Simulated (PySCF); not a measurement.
# How long does ωB97X take for C3H5O?

C3H5O (SMILES C=[C-]OC) has 9 atoms, and is taken here with a charge of −1 and with spin multiplicity 1. A run at the ωB97X-D3(BJ)/ma-def2-TZVP level (170 basis functions) finished in 5.1 s in PySCF, on 1 thread of an Arm Neoverse V1. Every run below took under a minute.

Neighbour distances: C–O 1.40 Å, C–C 1.37 Å, C–H 1.10 to 1.11 Å. Single points, run with PySCF 2.14.0 (with in-house routines). Settings: density fitting. Each run used 1 thread of an Arm Neoverse V1.

| Method | Basis | Energy (hartree) | HOMO–LUMO gap (eV) | Wall time | Notes |
| --- | --- | --- | --- | --- | --- |
| BLYP-D3(BJ) | ma-def2-TZVP (170 functions) | −192.58369 | 3.37 | 11 s | continuum solvent, acetone |
| LC-ωPBE | 6-31G (46 functions) | −192.30408 | 12.00 | 1.9 s | continuum solvent, toluene |
| ωB97X-D3(BJ) | ma-def2-TZVP (170 functions) | −192.60925 | 6.37 | 5.1 s |  |

No ratio to BLYP-D3(BJ)/ma-def2-TZVP is drawn for LC-ωPBE/6-31G or ωB97X-D3(BJ)/ma-def2-TZVP, since the runs differ in settings.

Each time is the wall time of a single run on a host shared with other jobs, which makes it rough. The results hold for the settings shown, and need not be converged.
